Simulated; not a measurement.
# How long does CCSD(T) take for C6H7ClO?

C6H7ClO (SMILES C=C(O)CC1(Cl)C=C1) has 15 atoms, and is taken here as neutral and with spin multiplicity 1. A run at the CCSD(T)/def2-SVP level (151 basis functions) finished in 1.8 min, on 2 threads of an Intel Xeon at 2.5 GHz (Skylake/Cascade Lake). Every run below took under five minutes.

Neighbour distances include: C–Cl 1.85 Å, C–O 1.35 Å, C–C 1.31 to 1.52 Å, O–H 0.97 Å. Single points, computed with an electronic-structure code. Each run used 2 threads of an Intel Xeon at 2.5 GHz (Skylake/Cascade Lake).

| Method | Basis | Energy (hartree) | Correlation energy (hartree) | Wall time | Notes |
| --- | --- | --- | --- | --- | --- |
| MP2 | def2-TZVPP (357 functions) | −767.05278 | −1.39479 | 45 s | 12 frozen orbitals |
| CCSD(T) | def2-SVP (151 functions) | −766.37587 | −1.22219 | 1.8 min | 12 frozen orbitals |

No cost ratio is given, since the runs differ in settings.

Another geometry was used too. Neighbour distances include: C–Cl 1.82 Å, C–O 1.36 Å, C–C 1.31 to 1.52 Å, O–H 0.97 Å. Single point, run with an electronic-structure code. Settings: def2-SVP (151 functions); no search from other starts. r²SCAN-D4 took 6.6 s on 2 threads of an Intel Xeon at 2.5 GHz (Skylake/Cascade Lake). Result: energy −767.59049 hartree, HOMO–LUMO gap 3.84 eV.

The CCSD(T)/def2-SVP run was launched with `dft run input.yaml --threads 2 --pin off --max-ram 5220MiB --events-out events.jsonl --progress --plain --runs-dir runs`.

Each time is the wall time of a single run on a shared host, where other jobs can slow it. The program was a development build of December 2026, and later builds may differ in speed. Unless noted, its times include a search for a lower state from other starts. The results hold for the settings shown, and need not be converged.
